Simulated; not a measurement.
# C2HBSi: results and run times by method

C2HBSi (SMILES [C][C]B[Si]) has 5 atoms, and is taken here as neutral and with spin multiplicity 3, which need not be its ground state. A run at the r²SCAN-D4/def2-SVP level (65 basis functions) finished in 5.4 s, on 1 thread of an Intel Xeon at 2.5 GHz (Skylake/Cascade Lake). Every run below took under ten seconds.

Neighbour distances: B–Si 1.92 Å, C–C 1.23 Å, B–C 1.48 Å, B–H 1.18 Å. Single points, run with an electronic-structure code. Settings: unrestricted. Each run used 1 thread of an Intel Xeon at 2.5 GHz (Skylake/Cascade Lake).

| Method | Basis | Energy (hartree) | Wall time | Notes |
| --- | --- | --- | --- | --- |
| r²SCAN-D4 | def2-SVP (65 functions) | −390.62928 | 5.4 s | no search from other starts |
| HF | STO-3G (25 functions) | −385.10997 | 2.5 s |  |

No cost ratio is given, since the runs differ in settings. ⟨S²⟩ of the unrestricted determinant reaches 2.62, against 2.00 for a pure spin state.

The r²SCAN-D4/def2-SVP run was launched with `dft run input.yaml --threads 1 --pin off --max-ram 2610MiB --events-out events.jsonl --progress --plain --runs-dir runs`.

Each time is the wall time of a single run on a shared host, where other jobs can slow it. The times of the program are those of a development build of December 2026. Unless noted, its times include a search for a lower state from other starts. Results belong to these settings; their convergence is not shown here.
